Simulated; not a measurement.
Timings for C4H13ClO5W: LDA, CCSD(T) and more

C4H13ClO5W (SMILES C[O][W]([OH])([Cl])([O]C)([O]C)[O]C) has 24 atoms, and is taken here as neutral and with spin multiplicity 1. A run at the CCSD(T)/def2-TZVPP level (559 basis functions) took 83 s, on one NVIDIA H100 GPU and 11 threads of an AMD EPYC 7R13 (Zen 3). Every run below took under five minutes.

Neighbour distances include: W–Cl 2.45 Å, W–O 1.86 to 1.92 Å, C–O 1.39 to 1.40 Å, O–H 0.96 Å. Single points, computed with an electronic-structure code. Settings: core potential. Each run used one NVIDIA H100 GPU and 11 threads of an AMD EPYC 7R13 (Zen 3).

Method     Basis                        Energy (hartree)  Correlation energy (hartree)  HOMO–LUMO gap (eV)  Dipole (D)  Wall time  Notes
LDA        def2-TZVPP (559 functions)   −1058.38416       –                             3.72                –           2.1 s
revPBE-D4  def2-TZVPP (559 functions)   −1064.00775       –                             3.70                –           2.0 s
B97M-V     def2-TZVPP (559 functions)   −1063.90606       –                             4.14                –           3.2 s
r²SCAN-D4  def2-TZVPP (559 functions)   −1063.87573       –                             4.06                2.23        3.0 s      also forces
HSE06-D4   def2-TZVPP (559 functions)   −1063.34082       –                             4.99                –           2.7 s
PBE0-D4    def2-TZVPP (559 functions)   −1063.37673       –                             5.77                –           2.2 s
ωB97X-V    def2-TZVPP (559 functions)   −1063.83840       –                             10.24               –           3.0 s
PBE-QIDH   def2-TZVPP (559 functions)   −1063.10362       –                             –                   –           3.5 s      14 frozen orbitals
MP2        def2-QZVPP (1054 functions)  −1062.51414       −2.84157                      –                   –           6.0 s      14 frozen orbitals
RPA@PBE    def2-TZVPP (559 functions)   −1063.49813       −4.04516                      –                   –           5.5 s      14 frozen orbitals
CCSD(T)    def2-TZVPP (559 functions)   −1062.39437       −2.76078                      –                   –           83 s       14 frozen orbitals

No ratio to LDA/def2-TZVPP is drawn for the higher levels, because of different settings or a GPU on a shared host.

The CCSD(T)/def2-TZVPP run was launched with:
    dft run in.yaml --threads 11 --pin off --events-out ev --progress --plain --max-ram 120832MiB --backend cuda --devices 0, --max-vram 75GiB

Each time is the wall time of a single run on a host shared with other jobs, which makes it rough. The times of the program are those of a development build of December 2026. Unless noted, its times include a search for a lower state from other starts. Results belong to these settings; their convergence is not shown here.
